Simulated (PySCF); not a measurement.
# Timings for C6H12NP: KT2 and PBE0

C6H12NP (SMILES N=P12CCC(CC1)C2) has 20 atoms, and is taken here as neutral and with spin multiplicity 1. An NMR calculation at the PBE0/pcSseg-1 level (203 basis functions) finished in 39 s in PySCF, on 1 thread of an Arm Neoverse V1. Every run below took under five minutes.

Neighbour distances include: P–N 1.56 Å, C–P 1.82 to 1.86 Å, C–C 1.53 to 1.54 Å, N–H 1.02 Å. NMR calculations, computed with PySCF 2.14.0 (with in-house routines). Settings: pcSseg-1 (203 functions); density fitting. Each run used 1 thread of an Arm Neoverse V1.

| Method | Mean C shielding (ppm) | Mean H shielding (ppm) | HOMO–LUMO gap (eV) | Wall time | Notes |
| --- | --- | --- | --- | --- | --- |
| KT2 | 152.7 | 29.89 | 4.90 | 63 s |  |
| PBE0 | 155.8 | 29.88 | 7.67 | 39 s | continuum solvent, water |

No cost ratio is given, since the runs differ in settings.

Times are wall-clock times, each measured once on a shared host, where other jobs can slow it. Results belong to these settings; their convergence is not shown here.
